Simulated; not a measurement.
How long does HSE06 take for K2PdBrCl3?

The system is a crystal of composition K2PdBrCl3. A run at the HSE06 level (7 atoms, 4×2×2 k mesh) took 87 s, on 4 threads of an Arm Neoverse V1. Every run below took under five minutes.

Cell: 7 atoms, space group Amm2, edges of 4.138, 7.166 and 7.166 Å, angles of 93°, 90° and 90°, 30.31 Å³ per atom. Single points with forces, stress and bands on a path, run with an electronic-structure code. Settings: no spin polarisation. Each one ran with 4 threads of an Arm Neoverse V1.

Method  Basis        k mesh  Gap (eV)  Pressure (GPa)  Largest force (eV/Å)  Wall time  Notes
PBE     PAW, 420 eV  6×4×4   1.32      0.9             0.095                 21 s
r²SCAN  PAW, 500 eV  6×4×4   1.59      0.0             0.001                 19 s       also fields on a grid
HSE06   PAW, 420 eV  4×2×2   2.80      0.2             0.145                 87 s       also fields on a grid
PBE0    PAW, 420 eV  4×2×2   3.55      0.2             0.145                 91 s

No ratio to PBE is drawn for r²SCAN, HSE06 or PBE0, since the runs differ in settings.

Starting cell: 7 atoms, space group Amm2, edges of 4.266, 7.259 and 7.259 Å, angles of 92.9°, 90° and 90°, 32.08 Å³ per atom. Relaxation of cell and atoms, run with an electronic-structure code. Further output: fields on a grid. Settings: plane waves to 500 eV with PAW; a 6×4×4 k mesh; no spin polarisation. r²SCAN took 93 s on 4 threads of an Arm Neoverse V1. Result: relaxed volume 30.31 Å³/atom, gap 1.59 eV.

The HSE06 run was launched with:
    dft run input.yaml --threads 4 --pin off --max-ram 5529MiB --backend cpu --events-out ev --progress --plain --runs-dir out

Each time is the wall time of a single run on a shared host, where other jobs can slow it. The program was a development build of December 2026, and later builds may differ in speed. Gaps are read on the k mesh, which can miss the band edges. Results belong to these settings; their convergence is not shown here.
